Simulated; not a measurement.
# Timings for WH2Cl3F: PBE, PBE0 and more

WH2Cl3F has 7 atoms, and is taken here as neutral and with spin multiplicity 1. A geometry optimisation at the PBE0-D4/def2-SVP level (110 basis functions) finished in 16 s, on 2 threads of an Arm Neoverse V2. Every run below took under five minutes.

Neighbour distances at the start: W–Cl 2.39 Å, W–F 1.85 Å, W–H 1.72 Å. Geometry optimisations, run with an electronic-structure code. Settings: def2-SVP (110 functions); core potential.

| Method | Energy (hartree) | Dipole (D) | Wall time | Hardware |
| --- | --- | --- | --- | --- |
| PBE | −1547.74830 | 0.45 | 31 s | 2 threads, Arm Neoverse V1 |
| r²SCAN-D4 | −1548.27768 | 0.38 | 60 s | 2 threads, Arm Neoverse V1 |
| HF | −1545.03290 | 0.54 | 19 s | 2 threads, Arm Neoverse V2 |

No ratio to PBE is drawn for r²SCAN-D4, because of possibly different numbers of steps.

Neighbour distances at the start: W–Cl 2.25 to 2.31 Å, W–F 1.84 Å, W–H 1.71 Å. Geometry optimisation, run with an electronic-structure code. Settings: def2-SVP (110 functions); core potential. PBE0-D4 took 16 s on 2 threads of an Arm Neoverse V2. Result: energy −1547.80188 hartree, dipole 0.74 D.

The PBE0-D4 run was launched with `dft run input.yaml --threads 2 --pin off --max-ram 3072MiB --backend cpu --events-out ev --progress --plain --runs-dir out`.

Times are wall-clock times, each measured once on a host shared with other jobs, which makes it rough. The program was a development build of December 2026, and later builds may differ in speed. Unless noted, its times include a search for a lower state from other starts. Results belong to these settings; their convergence is not shown here.
